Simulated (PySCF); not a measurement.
# What PBE and PBE0 cost for C4H4BF3

C4H4BF3 (SMILES FC=C1CC1B(F)F) has 12 atoms, and is taken here as neutral and with spin multiplicity 1. A TDDFT calculation at the PBE0/def2-SVPD level (201 basis functions) finished in 27 s in PySCF, on 1 thread of an Intel Xeon at 2.6 GHz. Every run below took under a minute.

Neighbour distances include: C–F 1.35 Å, B–F 1.32 Å, C–C 1.30 to 1.53 Å, B–C 1.55 Å. TDDFT calculations with polarisability, run with PySCF 2.14.0 (with in-house routines). Settings: density fitting.
- PBE (pcSseg-1, 156 functions; 3 singlets): 21 s on 1 thread of an Arm Neoverse V1; lowest singlet excitation 5.39 eV, HOMO–LUMO gap 5.19 eV
- PBE0 (def2-SVPD, 201 functions; 6 singlets and 2 triplets): 27 s on 1 thread of an Intel Xeon at 2.6 GHz; lowest singlet excitation 6.23 eV, HOMO–LUMO gap 7.41 eV

No cost ratio is given, since the runs differ in hardware and settings.

Times are wall-clock times, each measured once on a shared host, where other jobs can slow it. The results hold for the settings shown, and need not be converged.
